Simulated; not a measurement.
C6H6N2 at 2 levels of theory: results, times and hardware

C6H6N2 (SMILES C#Cc1ccn(C)n1) has 14 atoms, and is taken here as neutral and with spin multiplicity 1. A run at the r²SCAN-D4/def2-SVP level (142 basis functions) took 5.1 s, on 2 threads of an Intel Xeon at 2.5 GHz (Skylake/Cascade Lake). Every run below took under ten seconds.

Neighbour distances: N–N 1.32 Å, C–N 1.33 to 1.43 Å, C–C 1.20 to 1.41 Å, C–H 1.05 to 1.09 Å. Single points, computed with an electronic-structure code. Each run used 2 threads of an Intel Xeon at 2.5 GHz (Skylake/Cascade Lake).

Method     Basis                     Energy (hartree)  HOMO–LUMO gap (eV)  Wall time  Notes
r²SCAN-D4  def2-SVP (142 functions)  −341.21132        4.91                5.1 s      no search from other starts
HF         STO-3G (46 functions)     −335.28136        –                   0.96 s

No ratio is drawn from the two times, since the runs differ in settings.

The r²SCAN-D4/def2-SVP run was launched with:
    dft run input.yaml --threads 2 --pin off --max-ram 5220MiB --events-out events.jsonl --progress --plain --runs-dir runs

Each time is the wall time of a single run on a shared host, where other jobs can slow it. The times of the program are those of a development build of December 2026. Unless noted, its times include a search for a lower state from other starts. The results hold for the settings shown, and need not be converged.
